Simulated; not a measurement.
The cost of calculations on InH2SF3

InH2SF3 has 7 atoms, and is taken here with a charge of +1 and with spin multiplicity 2. A run at the PBE0-D4/def2-TZVP level (192 basis functions) finished in 5.5 s, on 4 threads of an Arm Neoverse V2, building on an earlier run. Every run below took under a minute.

Neighbour distances: In–S 2.73 Å, In–F 1.96 to 2.01 Å, S–H 1.37 to 1.39 Å. Single points, run with an electronic-structure code. Settings: def2-TZVP (192 functions); unrestricted; no search from other starts; core potential; started from an earlier run. Each one ran with 4 threads of an Arm Neoverse V2.

Method     Energy (hartree)  Wall time
PBE-D4     −888.45118        7.0 s
r²SCAN-D4  −888.81146        15 s
PBE0-D4    −888.44593        5.5 s

No ratio to PBE-D4 is drawn for r²SCAN-D4 or PBE0-D4, because of a start from an earlier run.

The PBE0-D4 run was launched with:
    dft run in.yaml --threads 4 --pin off --events-out ev --progress --plain --max-ram 3916MiB

Times are wall-clock times, each measured once on a host shared with other jobs, which makes it rough. The times of the program are those of a development build of December 2026. Results belong to these settings; their convergence is not shown here.
